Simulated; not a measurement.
# Timings for C3H6AlNS: r²SCAN, CCSD(T) and more

C3H6AlNS has 12 atoms, and is taken here as neutral and with spin multiplicity 1. A run at the CCSD(T)/def2-SVP level (122 basis functions) took 6.6 s, on 2 threads of an Intel Xeon 6975P-C (Granite Rapids).

Neighbour distances include: Al–S 2.52 Å, C–S 1.89 Å, Al–C 1.95 to 1.96 Å, C–N 1.18 Å. Single points, computed with an electronic-structure code. Each one ran with 2 threads of an Intel Xeon 6975P-C (Granite Rapids).

| Method | Basis | Energy (hartree) | Correlation energy (hartree) | Wall time | Notes |
| --- | --- | --- | --- | --- | --- |
| MP2 | def2-TZVPP (292 functions) | −812.04754 | −0.94391 | 7.2 s | 14 frozen orbitals |
| CCSD(T) | def2-SVP (122 functions) | −811.52635 | −0.84306 | 6.6 s | 14 frozen orbitals |

No ratio is drawn from the two times, since the runs differ in settings.

Another geometry was used too. Neighbour distances include: Al–S 2.48 Å, C–S 1.89 Å, Al–C 1.97 to 2.00 Å, C–N 1.15 Å. Single point, computed with an electronic-structure code. Settings: def2-SVP (122 functions); no search from other starts. r²SCAN-D4 took 1.4 s on 2 threads of an Intel Xeon 6975P-C (Granite Rapids). Result: energy −812.82932 hartree, HOMO–LUMO gap 5.28 eV.

The CCSD(T)/def2-SVP run was launched with `dft run input.yaml --threads 2 --pin off --max-ram 5220MiB --events-out events.jsonl --progress --plain --runs-dir runs`.

Each time is the wall time of a single run on a host shared with other jobs, which makes it rough. The times of the program are those of a development build of December 2026. Unless noted, its times include a search for a lower state from other starts. Results belong to these settings; their convergence is not shown here.
